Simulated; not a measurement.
# BSi3NH10 at 4 levels of theory: results, times and hardware

BSi3NH10 (SMILES [SiH3]BN([SiH3])[SiH3]) has 15 atoms, and is taken here as neutral and with spin multiplicity 1. A run at the CCSD(T)/def2-SVP level (132 basis functions) took 9.9 s, on 4 threads of an Arm Neoverse V1. Every run below took under a minute.

Neighbour distances include: Si–N 1.78 Å, B–Si 2.03 Å, B–N 1.42 Å, Si–H 1.49 to 1.50 Å. Single points, run with an electronic-structure code. Each run used 4 threads of an Arm Neoverse V1.
- PBE0 (def2-SVPD, 192 functions; also forces): 4.8 s; energy −953.32743 hartree, HOMO–LUMO gap 6.56 eV, dipole 1.48 D
- MP2 (def2-TZVPP, 328 functions; 17 frozen orbitals): 7.2 s; energy −952.56876 hartree, correlation energy −0.69409 hartree
- CCSD(T) (def2-SVP, 132 functions; 17 frozen orbitals): 9.9 s; energy −952.13229 hartree, correlation energy −0.66108 hartree

No ratio to PBE0/def2-SVPD is drawn for MP2/def2-TZVPP or CCSD(T)/def2-SVP, since the runs differ in settings.

Another geometry was used too. Neighbour distances include: Si–N 1.76 Å, B–Si 1.96 Å, B–N 1.41 Å, Si–H 1.46 to 1.48 Å. Single point, computed with an electronic-structure code. Settings: def2-SVP (132 functions); no search from other starts. r²SCAN-D4 took 1.9 s on 4 threads of an Arm Neoverse V1. Result: energy −953.65759 hartree.

The CCSD(T)/def2-SVP run was launched with `dft run input.yaml --threads 4 --pin off --max-ram 7830MiB --events-out events.jsonl --progress --plain --runs-dir runs`.

Each time is the wall time of a single run on a shared host, where other jobs can slow it. The times of the program are those of a development build of December 2026. Unless noted, its times include a search for a lower state from other starts. Results belong to these settings; their convergence is not shown here.
